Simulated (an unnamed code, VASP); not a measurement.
The cost of calculations on MgSnP2

The system is a crystal of composition MgSnP2. A relaxation of cell and atoms at the r²SCAN+rVV10 level (8 atoms, 6×4×4 k mesh) finished in 2.7 min in the unnamed code, on 4 threads of an Intel Xeon at 2.5 GHz (Skylake/Cascade Lake).

Starting cell: 8 atoms, space group Pmc2_1, edges of 4.073, 7.218 and 6.743 Å, angles of 90°, 24.78 Å³ per atom. Relaxation of cell and atoms, run with the unnamed code. Settings: plane waves to 500 eV with PAW; a 6×4×4 k mesh; no spin polarisation. r²SCAN+rVV10 took 2.7 min on 4 threads of an Intel Xeon at 2.5 GHz (Skylake/Cascade Lake). Result: relaxed volume 24.78 Å³/atom, gap 1.09 eV.

The cell is the same as at the start above. Single point with forces, stress and fields on a grid, computed with VASP 6.6.1. Settings: plane waves to 600 eV with PAW (Mg, P, Sn_d); a 6×4×4 k mesh; no spin polarisation; PBEsol. Result: gap 0.69 eV, pressure 0.0 GPa, largest force 0.012 eV/Å.

The r²SCAN+rVV10 run was launched with:
    dft run input.yaml --threads 4 --pin off --max-ram 4608MiB --backend cpu --events-out ev --progress --plain --runs-dir out

Each time is the wall time of a single run on a shared host, where other jobs can slow it. The times of the unnamed code are those of a development build of December 2026. Gaps are read on the k mesh, which can miss the band edges. The results hold for the settings shown, and need not be converged.
